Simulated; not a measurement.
# Timings for Ag3Br2: PBE, RPA@PBE and more

Ag3Br2 has 5 atoms, and is taken here as neutral and with spin multiplicity 2. A run at the RPA@PBE/def2-TZVP level (216 basis functions) needed 31 s, on 4 threads of an Arm Neoverse N1, building on an earlier run. Every run below took under a minute.

Neighbour distances: Ag–Ag 2.73 to 2.97 Å, Ag–Br 2.52 to 2.62 Å. Single points, computed with an electronic-structure code. Settings: unrestricted; no search from other starts. Each run used 4 threads of an Arm Neoverse N1.

| Method | Basis | Energy (hartree) | Correlation energy (hartree) | Dipole (D) | Wall time | Notes |
| --- | --- | --- | --- | --- | --- | --- |
| PBE-D4 | def2-TZVP (216 functions) | −5588.73289 | – | 2.19 | 13 s | core potential; started from an earlier run; also forces |
| r²SCAN-D4 | def2-TZVP (216 functions) | −5589.58658 | – | – | 28 s | core potential; started from an earlier run |
| HF | STO-3G (117 functions) | −20529.33479 | – | – | 54 s |  |
| B3LYP-D4 | def2-TZVP (216 functions) | −5589.68319 | – | – | 22 s | core potential; started from an earlier run |
| LC-ωPBE | def2-TZVP (216 functions) | −5588.80258 | – | – | 17 s | core potential; started from an earlier run |
| PBE0-D4 | def2-TZVP (216 functions) | −5588.85429 | – | – | 23 s | core potential; started from an earlier run |
| MP2 | def2-TZVP (216 functions) | −5585.34982 | −1.99108 | – | 21 s | 18 frozen orbitals; core potential; started from an earlier run |
| RPA@PBE | def2-TZVP (216 functions) | −5585.92667 | −2.68370 | – | 31 s | 18 frozen orbitals; core potential; started from an earlier run |

No ratio to PBE-D4/def2-TZVP is drawn for the higher levels, since the runs differ in settings. ⟨S²⟩ of the unrestricted determinant reaches 2.53, against 0.75 for a pure spin state.

The RPA@PBE/def2-TZVP run was launched with `dft run in.yaml --threads 4 --pin off --events-out ev --progress --plain --max-ram 4787MiB`.

Times are wall-clock times, each measured once on a shared host, where other jobs can slow it. The program was a development build of December 2026, and later builds may differ in speed. Results belong to these settings; their convergence is not shown here.
